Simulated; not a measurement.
# What HF and r²SCAN cost for GaSiNH2O

GaSiNH2O (SMILES N=[SiH][O][Ga]) has 6 atoms, and is taken here as neutral and with spin multiplicity 1. A run at the r²SCAN-D4/def2-SVP level (88 basis functions) needed 1.6 s, on 2 threads of an Arm Neoverse V2. Every run below took under ten seconds.

Neighbour distances include: Ga–O 1.81 Å, Si–O 1.61 Å, Si–N 1.62 Å, Si–H 1.46 Å. Single points, computed with an electronic-structure code. Each run used 2 threads of an Arm Neoverse V2.

| Method | Basis | Energy (hartree) | HOMO–LUMO gap (eV) | Wall time | Notes |
| --- | --- | --- | --- | --- | --- |
| r²SCAN-D4 | def2-SVP (88 functions) | −2345.03429 | 3.94 | 1.6 s | no search from other starts |
| HF | STO-3G (39 functions) | −2315.14282 | – | 1.5 s |  |

No ratio is drawn from the two times, since the runs differ in settings.

The r²SCAN-D4/def2-SVP run was launched with `dft run input.yaml --threads 2 --pin off --max-ram 4350MiB --events-out events.jsonl --progress --plain --runs-dir runs`.

Each time is the wall time of a single run on a host shared with other jobs, which makes it rough. The times of the program are those of a development build of December 2026. Unless noted, its times include a search for a lower state from other starts. Results belong to these settings; their convergence is not shown here.
